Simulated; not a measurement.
# H at 3 levels of theory: results, times and hardware

The system is H in a periodic box. A run at the r²SCAN level (1 atom, 1×1×1 k mesh) needed 37 s, on 4 threads of an AMD EPYC 9R14 (Zen 4). Every run below took under a minute.

Cell: 1 atom, edges of 9.000, 9.400 and 9.800 Å, angles of 90°. Single points with forces, computed with an electronic-structure code. Settings: a 1×1×1 k mesh; spin-polarised.
- LDA (plane waves to 420 eV with PAW): 4.4 s on 4 threads of an Arm Neoverse N1; net moment 1.00 μB
- PBE (plane waves to 420 eV with PAW): 7.5 s on 4 threads of an Arm Neoverse N1; net moment 1.00 μB
- r²SCAN (plane waves to 500 eV with PAW): 37 s on 4 threads of an AMD EPYC 9R14 (Zen 4); net moment 1.00 μB

No ratio to PBE is drawn for r²SCAN, since the runs differ in hardware and settings.

The r²SCAN run was launched with `dft run input.yaml --threads 4 --pin off --max-ram 6144MiB --backend cpu --events-out ev --progress --plain --runs-dir out`.

Times are wall-clock times, each measured once on a shared host, where other jobs can slow it. The times of the program are those of a development build of December 2026. With spin, its times can include a search for a lower state. Results belong to these settings; their convergence is not shown here.
